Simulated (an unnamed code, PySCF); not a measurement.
# C4H10Ge: results and run times by method

C4H10Ge (SMILES [CH3][GeH2][CH]1CC1) has 15 atoms, and is taken here as neutral and with spin multiplicity 1.

Neighbour distances: Ge–C 1.96 to 1.97 Å, C–C 1.49 to 1.50 Å, Ge–H 1.51 Å, C–H 1.08 to 1.09 Å. Single points, computed with the unnamed code. Each one ran with 4 threads of an Arm Neoverse V1.

| Method | Basis | Energy (hartree) | Wall time | Notes |
| --- | --- | --- | --- | --- |
| r²SCAN-D4 | def2-SVP (138 functions) | −2234.93082 | 1.9 s | no search from other starts |
| HF | STO-3G (48 functions) | −2207.20222 | 0.20 s |  |

No ratio is drawn from the two times, since the runs differ in settings.

Neighbour distances: Ge–C 1.96 to 1.97 Å, C–C 1.49 to 1.50 Å, Ge–H 1.51 Å, C–H 1.08 to 1.09 Å. TDDFT calculation with polarisability, run with PySCF 2.14.0 (with in-house routines). Settings: def2-SVPD (198 functions); density fitting; PBE0 (6 singlets and 2 triplets). Result: lowest singlet excitation 7.52 eV, HOMO–LUMO gap 8.59 eV.

The r²SCAN-D4/def2-SVP run was launched with `dft run input.yaml --threads 4 --pin off --max-ram 7830MiB --events-out events.jsonl --progress --plain --runs-dir runs`.

Times are wall-clock times, each measured once on a shared host, where other jobs can slow it. The times of the unnamed code are those of a development build of December 2026. Unless noted, its times include a search for a lower state from other starts. The results hold for the settings shown, and need not be converged.
